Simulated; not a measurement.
# What PBE and PBE0 cost for C3H18B3N3

C3H18B3N3 has 27 atoms, and is taken here with a charge of −1 and with spin multiplicity 2. A run at the PBE0-D4/def2-TZVP level (387 basis functions) finished in 15 s, on one NVIDIA H100 GPU and 2 threads of an AMD EPYC 7R13 (Zen 3). Every run below took under a minute.

Neighbour distances include: C–N 1.48 Å, B–N 1.58 to 1.59 Å, N–H 1.02 Å, C–H 1.10 Å. Single points, run with an electronic-structure code. Settings: def2-TZVP (387 functions); unrestricted; no search from other starts. Hardware for each run: one NVIDIA H100 GPU and 2 threads of an AMD EPYC 7R13 (Zen 3).
- PBE-D4 (started from an earlier run): 9.5 s; energy −363.67658 hartree
- PBE0-D4: 15 s; energy −363.73480 hartree
- r²SCANh-D4 (started from an earlier run): 11 s; energy −363.93708 hartree

No ratio to PBE-D4 is drawn for PBE0-D4 or r²SCANh-D4, because of different settings or a start from an earlier run. The highest filled level lies above zero in at least one run, where the extra charge is then held only by the finite basis.

The PBE0-D4 run was launched with `dft run in.yaml --threads 2 --pin off --events-out ev --progress --plain --max-ram 32768MiB --backend cuda --devices 0, --max-vram 18GiB`.

Each time is the wall time of a single run on a shared host, where other jobs can slow it. Other jobs may have used the GPU too. The program was a development build of December 2026, and later builds may differ in speed. The results hold for the settings shown, and need not be converged.
